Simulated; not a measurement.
# What PBE and CCSD(T) cost for CH6AlNO2

CH6AlNO2 has 11 atoms, and is taken here as neutral and with spin multiplicity 1. A run at the CCSD(T)/def2-TZVPP level (250 basis functions) finished in 86 s, on 8 threads of an Intel Xeon at 2.5 GHz.

Neighbour distances include: Al–O 1.69 to 1.70 Å, Al–N 1.76 Å, C–N 1.45 Å, O–H 0.95 Å. The geometry need not be a minimum. Single points, computed with an electronic-structure code. Each run used 8 threads of an Intel Xeon at 2.5 GHz.

| Method | Basis | Energy (hartree) | Correlation energy (hartree) | HOMO–LUMO gap (eV) | Wall time | Notes |
| --- | --- | --- | --- | --- | --- | --- |
| LDA | def2-TZVPP (250 functions) | −486.64876 | – | – | 1.7 s |  |
| PBE-D4 | def2-TZVPP (250 functions) | −489.19645 | – | – | 2.7 s |  |
| B97M-V | def2-TZVPP (250 functions) | −489.49710 | – | – | 6.5 s |  |
| r²SCAN-D4 | def2-TZVPP (250 functions) | −489.46071 | – | – | 3.4 s |  |
| B3LYP-D4 | def2-TZVPP (250 functions) | −489.65494 | – | – | 2.7 s |  |
| PBE0-D4 | def2-TZVPP (250 functions) | −489.22836 | – | 6.36 | 3.1 s |  |
| ωB97M-V | def2-TZVPP (250 functions) | −489.51044 | – | – | 7.0 s |  |
| PBE-QIDH | def2-TZVPP (250 functions) | −489.10763 | – | – | 5.5 s | 9 frozen orbitals |
| MP2 | def2-QZVPP (478 functions) | −488.76742 | −1.02108 | – | 21 s | 9 frozen orbitals |
| RPA@PBE | def2-TZVPP (250 functions) | −489.16389 | −1.49175 | – | 5.5 s | 9 frozen orbitals |
| CCSD(T) | def2-TZVPP (250 functions) | −488.73413 | −1.00782 | – | 86 s | 9 frozen orbitals |

At the same numerical settings on the same kind of machine, PBE-QIDH/def2-TZVPP took about 2.1 times as long as PBE-D4/def2-TZVPP, RPA@PBE/def2-TZVPP about 2.1 times and CCSD(T)/def2-TZVPP about 32 times. No ratio to PBE-D4/def2-TZVPP is drawn for MP2/def2-QZVPP, since the runs differ in settings.

The CCSD(T)/def2-TZVPP run was launched with `dft run in.yaml --threads 8 --pin off --events-out ev --progress --plain --max-ram 19148MiB`.

Each time is the wall time of a single run on a shared host, where other jobs can slow it. The times of the program are those of a development build of December 2026. Unless noted, its times include a search for a lower state from other starts. The results hold for the settings shown, and need not be converged.
